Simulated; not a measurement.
# How long does CCSD(T) take for CH8NSi?

CH8NSi has 11 atoms, and is taken here with a charge of +1 and with spin multiplicity 1. A run at the CCSD(T)/def2-TZVPP level (216 basis functions) finished in 40 s, on 2 threads of an Intel Xeon.

Neighbour distances include: Si–N 1.88 Å, C–N 1.50 Å, Si–H 1.47 Å, N–H 1.02 Å. Single points, run with an electronic-structure code. Settings: def2-TZVPP (216 functions). Hardware for each run: 2 threads of an Intel Xeon.

| Method | Energy (hartree) | Correlation energy (hartree) | HOMO–LUMO gap (eV) | Wall time | Notes |
| --- | --- | --- | --- | --- | --- |
| PBE-D4 | −386.68749 | – | – | 2.9 s |  |
| r²SCAN-D4 | −386.88388 | – | – | 4.4 s |  |
| B3LYP-D4 | −387.01099 | – | – | 3.6 s |  |
| PBE0-D4 | −386.73433 | – | 9.76 | 3.7 s |  |
| ωB97M-V | −386.88641 | – | – | 10 s |  |
| CCSD(T) | −386.32940 | −0.58172 | – | 40 s | 7 frozen orbitals |

With matching settings and hardware, r²SCAN-D4 took about 1.5 times as long as PBE-D4, ωB97M-V about 3.5 times and CCSD(T) about 14 times.

The CCSD(T) run was launched with `dft run in.yaml --threads 2 --pin off --events-out ev --progress --plain --max-ram 4352MiB`.

Each time is the wall time of a single run on a shared host, where other jobs can slow it. The times of the program are those of a development build of December 2026. Unless noted, its times include a search for a lower state from other starts. The results hold for the settings shown, and need not be converged.
